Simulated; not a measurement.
# Timings for H8S4: PBE, PBE0 and more

H8S4 (SMILES S.S.S.[SH2+]) has 12 atoms, and is taken here with a charge of +1 and with spin multiplicity 2. A geometry optimisation at the PBE0-D4/def2-TZVPP level (280 basis functions) needed 3.7 min, on 4 threads of an Intel Xeon at 2.5 GHz (Skylake/Cascade Lake).

Neighbour distances at the start: S–H 1.36 Å. No bond of normal length joins H2S, H2S, H2S and H2S, which come within 27.57 Å. Geometry optimisations, computed with an electronic-structure code. Settings: unrestricted. Each run used 4 threads of an Intel Xeon at 2.5 GHz (Skylake/Cascade Lake).

| Method | Basis | Energy (hartree) | Wall time |
| --- | --- | --- | --- |
| LDA | def2-SVP (112 functions) | −1591.17535 | 19 s |
| PBE-D4 | def2-SVP (112 functions) | −1596.07565 | 28 s |
| PBE0-D4 | def2-TZVPP (280 functions) | −1596.74584 | 3.7 min |

No ratio to PBE-D4/def2-SVP is drawn for PBE0-D4/def2-TZVPP, since the runs differ in settings.

The PBE0-D4/def2-TZVPP run was launched with `dft run input.yaml --threads 4 --pin off --max-ram 10240MiB --backend cpu --events-out ev --progress --plain --runs-dir out`.

Each time is the wall time of a single run on a shared host, where other jobs can slow it. The times of the program are those of a development build of December 2026. Unless noted, its times include a search for a lower state from other starts. Results belong to these settings; their convergence is not shown here.
